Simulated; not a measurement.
# The cost of calculations on CH3S2

CH3S2 (SMILES [CH2]SS) has 6 atoms, and is taken here as neutral and with spin multiplicity 2. A run at the CCSD(T)/def2-TZVPP level (157 basis functions) took 75 s, on 2 threads of an Arm Neoverse V1. Every run below took under five minutes.

Neighbour distances: S–S 2.06 Å, C–S 1.70 Å, S–H 1.35 Å, C–H 1.08 Å. Single points, computed with an electronic-structure code. Settings: def2-TZVPP (157 functions); unrestricted. Each one ran with 2 threads of an Arm Neoverse V1.

| Method | Energy (hartree) | Correlation energy (hartree) | Wall time | Notes |
| --- | --- | --- | --- | --- |
| PBE-D4 | −835.89172 | – | 2.7 s |  |
| r²SCAN-D4 | −836.20541 | – | 6.5 s |  |
| B3LYP-D4 | −836.32559 | – | 3.8 s |  |
| PBE0-D4 | −835.95850 | – | 3.8 s |  |
| ωB97M-V | −836.21011 | – | 13 s |  |
| CCSD(T) | −835.24000 | −0.56985 | 75 s | 11 frozen orbitals |

No ratio to PBE-D4 is drawn for the higher levels, because of different settings or searches for a lower state.

The CCSD(T) run was launched with `dft run in.yaml --threads 2 --pin off --events-out ev --progress --plain --max-ram 4352MiB`.

Each time is the wall time of a single run on a host shared with other jobs, which makes it rough. The program was a development build of December 2026, and later builds may differ in speed. Unless noted, its times include a search for a lower state from other starts. Results belong to these settings; their convergence is not shown here.
